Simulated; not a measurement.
ThCo: results and run times by method

The system is a crystal of composition ThCo. A run at the HSE06 level (4 atoms, 4×4×4 k mesh) needed 66 s, on 4 threads of an Intel Xeon Platinum 8259CL (Cascade Lake). Every run below took under five minutes.

Starting cell: 4 atoms, space group Cmcm, edges of 5.951, 5.951 and 3.997 Å, angles of 90°, 90° and 143.3°, 21.16 Å³ per atom. Relaxations at fixed volume, run with an electronic-structure code. Further output: populations. Settings: an 8×8×8 k mesh; spin-polarised; started from an earlier run. Each one ran with 4 threads of an Intel Xeon Platinum 8488C (Sapphire Rapids).

Method         Basis        Gap (eV)  Wall time
revPBE-D3(BJ)  PAW, 420 eV  none      55 s
r²SCAN-D4      PAW, 500 eV  none      2.4 min

No ratio is drawn from the two times, since the runs differ in settings.

Another cell: 4 atoms, space group Cmcm, edges of 5.752, 5.752 and 4.160 Å, angles of 90°, 90° and 142.1°, 21.16 Å³ per atom. Single points with forces, stress and fields on a grid, computed with an electronic-structure code. Settings: plane waves to 420 eV with PAW; spin-polarised.

Method  k mesh  Gap (eV)  Pressure (GPa)  Largest force (eV/Å)  Wall time  Hardware
PBE     8×8×6   none      −2.2            0.363                 26 s       2 threads, Arm Neoverse V2
HSE06   4×4×4   none      −4.9            0.554                 66 s       4 threads, Intel Xeon Platinum 8259CL (Cascade Lake)

No cost ratio is given, since the runs differ in hardware and settings.

The HSE06 run was launched with:
    dft run input.yaml --threads 4 --pin off --max-ram 10240MiB --backend cpu --events-out ev --progress --plain --runs-dir out

Times are wall-clock times, each measured once on a shared host, where other jobs can slow it. The program was a development build of December 2026, and later builds may differ in speed. With spin, its times can include a search for a lower state. Some runs may not have reached the lowest state. Results belong to these settings; their convergence is not shown here.
